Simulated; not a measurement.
# Timings for FeZn31Se32: PBEsol and HSE06

The system is a supercell of composition FeZn31Se32. A run at the HSE06 level (64 atoms, 1×1×1 shifted k mesh) needed 3.5 min, on one NVIDIA GB200 GPU and 8 threads of an Arm Neoverse V2. Every run below took under five minutes.

Cell: 64 atoms, edges of 11.267 Å, angles of 90°, 22.35 Å³ per atom. Single point with forces, populations and analysis of states, computed with an electronic-structure code. Settings: plane waves to 420 eV with PAW; a 1×1×1 shifted k mesh; no spin polarisation; symmetry off. HSE06 took 3.5 min on one NVIDIA GB200 GPU and 8 threads of an Arm Neoverse V2. Result: gap 2.36 eV, largest force 0.818 eV/Å.

The forces show that the atoms are well away from equilibrium.

Starting cell: 64 atoms, edges of 11.267 Å, angles of 90°, 22.35 Å³ per atom. Its atoms' positions may differ from those above. Relaxation of the atoms, computed with an electronic-structure code. Further output: populations. Settings: plane waves to 420 eV with PAW; a 1×1×1 shifted k mesh; spin-polarised; symmetry off. PBEsol took 15 s on one NVIDIA GB200 GPU and 8 threads of an Arm Neoverse V2. Result: no gap, net moment 4.00 μB.

The HSE06 run was launched with `dft run in.yaml --threads 8 --pin off --max-ram 118750MiB --runs-dir r --events-out ev --progress --plain --backend cuda --devices 0, --max-vram 170GiB`.

Times are wall-clock times, each measured once on a shared host, where other jobs can slow it. Other jobs may have used the GPU too. The times of the program are those of a development build of December 2026. With spin, its times can include a search for a lower state. Gaps lie between the cell's highest filled and lowest empty level on the k mesh. The 1×1×1 mesh is coarse, and a denser one would cost more. Results belong to these settings; their convergence is not shown here.
